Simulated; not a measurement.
# How long does PBE0 take for Ti3O4?

Ti3O4 has 7 atoms, and is taken here with a charge of +1 and with spin multiplicity 2. A run at the PBE0-D4/def2-TZVP level (259 basis functions) needed 95 s, on 4 threads of an Arm Neoverse V2, building on an earlier run. Every run below took under five minutes.

Neighbour distances: Ti–Ti 2.42 to 2.84 Å, Ti–O 1.81 to 1.83 Å. Single points, run with an electronic-structure code. Settings: def2-TZVP (259 functions); unrestricted; no search from other starts; started from an earlier run. Each run used 4 threads of an Arm Neoverse V2.

| Method | Energy (hartree) | Wall time | Notes |
| --- | --- | --- | --- |
| PBE-D4 | −2848.63233 | 28 s | also forces |
| r²SCAN-D4 | −2849.34508 | 73 s |  |
| PBE0-D4 | −2848.60829 | 95 s |  |

No ratio to PBE-D4 is drawn for r²SCAN-D4 or PBE0-D4, since the runs differ in settings. ⟨S²⟩ of the unrestricted determinant reaches 0.99, against 0.75 for a pure spin state.

The PBE0-D4 run was launched with `dft run in.yaml --threads 4 --pin off --events-out ev --progress --plain --max-ram 4787MiB`.

Each time is the wall time of a single run on a host shared with other jobs, which makes it rough. The times of the program are those of a development build of December 2026. Results belong to these settings; their convergence is not shown here.
